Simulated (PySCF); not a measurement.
# C6H11PSe at 2 levels of theory: results, times and hardware

C6H11PSe (SMILES C#CCP(C)(=[Se])CC) has 19 atoms, and is taken here as neutral and with spin multiplicity 1. An NMR calculation at the PBE0/pcSseg-1 level (222 basis functions) took 44 s in PySCF, on 1 thread of an Arm Neoverse V2. Every run below took under a minute.

Neighbour distances: P–Se 2.10 Å, C–P 1.82 to 1.85 Å, C–C 1.21 to 1.52 Å, C–H 1.07 to 1.10 Å. NMR calculations, computed with PySCF 2.14.0 (with in-house routines). Settings: pcSseg-1 (222 functions); density fitting. Each one ran with 1 thread of an Arm Neoverse V2.

| Method | Mean C shielding (ppm) | Mean H shielding (ppm) | HOMO–LUMO gap (eV) | Wall time | Notes |
| --- | --- | --- | --- | --- | --- |
| KT2 | 144.0 | 29.29 | 4.06 | 52 s |  |
| PBE0 | 143.6 | 29.40 | 6.21 | 44 s | continuum solvent, cyclohexane |

No ratio is drawn from the two times, since the runs differ in settings.

Each time is the wall time of a single run on a host shared with other jobs, which makes it rough. The results hold for the settings shown, and need not be converged.
